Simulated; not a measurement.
# V3Ga at 2 levels of theory: results, times and hardware

The system is a crystal of composition V3Ga. A relaxation of cell and atoms at the r²SCAN level (8 atoms, 8×8×8 k mesh) needed 4.6 min, on 1 thread of a virtual AMD Turin (Zen 5).

Starting cell: 8 atoms, space group Pm-3n, edges of 4.764 Å, angles of 90°, 13.52 Å³ per atom. Relaxations of cell and atoms, computed with an electronic-structure code. Settings: an 8×8×8 k mesh.

| Method | Basis | Relaxed volume (Å³/atom) | Gap (eV) | Net moment (μB) | Wall time | Hardware | Notes |
| --- | --- | --- | --- | --- | --- | --- | --- |
| PBE-D3(BJ) | PAW, 420 eV | 13.11 | none | – | 53 s | 1 thread, Arm Neoverse V2 | no spin polarisation |
| r²SCAN | PAW, 500 eV | 13.47 | none | 3.19 | 4.6 min | 1 thread, virtual AMD Turin (Zen 5) | spin-polarised; also populations |

No ratio is drawn from the two times, since the runs differ in hardware and settings.

The r²SCAN run was launched with `dft run input.yaml --threads 1 --pin off --max-ram 3072MiB --backend cpu --events-out ev --progress --plain --runs-dir out`.

Times are wall-clock times, each measured once on a shared host, where other jobs can slow it. The times of the program are those of a development build of December 2026. With spin, its times can include a search for a lower state. Some runs may not have reached the lowest state. Results belong to these settings; their convergence is not shown here.
